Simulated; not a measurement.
# C7H12: results and run times by method

C7H12 (SMILES CCC1=CCCC1) has 19 atoms, and is taken here as neutral and with spin multiplicity 3, which need not be its ground state. A run at the B3LYP-D4/def2-TZVP level (289 basis functions) needed 28 s, on 4 threads of an Intel Xeon at 2.5 GHz (Skylake/Cascade Lake). Every run below took under a minute.

Neighbour distances: C–C 1.33 to 1.54 Å, C–H 1.09 to 1.10 Å. Single points, run with an electronic-structure code. Settings: unrestricted. Each one ran with 2 threads of an AMD EPYC 7R13 (Zen 3).

| Method | Basis | Energy (hartree) | Correlation energy (hartree) | Wall time | Notes |
| --- | --- | --- | --- | --- | --- |
| BLYP | def2-SVP (158 functions) | −273.41844 | – | 4.4 s |  |
| RPA@HF | 6-31G (87 functions) | −272.51156 | −0.69855 | 2.2 s | no frozen orbitals |

No cost ratio is given, since the runs differ in settings.

Another geometry was used too. Neighbour distances: C–C 1.33 to 1.55 Å, C–H 1.08 to 1.10 Å. Single point with forces, computed with an electronic-structure code. Settings: def2-TZVP (289 functions); unrestricted. B3LYP-D4 took 28 s on 4 threads of an Intel Xeon at 2.5 GHz (Skylake/Cascade Lake). Result: energy −273.92884 hartree, dipole 0.23 D.

The B3LYP-D4/def2-TZVP run was launched with `dft run input.yaml --threads 4 --pin off --max-ram 11264MiB --backend cpu --events-out ev --progress --plain --runs-dir out`.

Times are wall-clock times, each measured once on a host shared with other jobs, which makes it rough. The times of the program are those of a development build of December 2026. Unless noted, its times include a search for a lower state from other starts. The results hold for the settings shown, and need not be converged.
